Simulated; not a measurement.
# GeTeSe at 2 levels of theory: results, times and hardware

The system is a slab of composition GeTeSe. A run at the r²SCAN level (3 atoms, 6×6×1 k mesh) needed 61 s, on 2 threads of an AMD EPYC 7R13 (Zen 3). Every run below took under five minutes.

Cell: 3 atoms, edges of 3.710, 3.710 and 29.879 Å, angles of 90°, 90° and 120°. Single points, computed with an electronic-structure code. Settings: a 6×6×1 k mesh; no spin polarisation.
- PBE (plane waves to 420 eV with PAW; also bands on a path and Wannier functions): 16 s on one NVIDIA H100 GPU and 2 threads of an AMD EPYC 7R13 (Zen 3); no gap
- r²SCAN (plane waves to 500 eV with PAW; also optical spectra): 61 s on 2 threads of an AMD EPYC 7R13 (Zen 3); no gap
- r²SCAN (plane waves to 500 eV with PAW; also bands on a path and Wannier functions): 24 s on one NVIDIA H100 GPU and 2 threads of an AMD EPYC 7R13 (Zen 3); no gap

No ratio to PBE is drawn for r²SCAN (CPU) or r²SCAN (GPU), since the runs differ in hardware or settings.

The r²SCAN (CPU) run was launched with `dft run input.yaml --threads 2 --pin off --max-ram 20275MiB --backend cpu --events-out ev --progress --plain --runs-dir out`.

Times are wall-clock times, each measured once on a shared host, where other jobs can slow it. Other jobs may have used the GPU too. The program was a development build of December 2026, and later builds may differ in speed. Results belong to these settings; their convergence is not shown here.
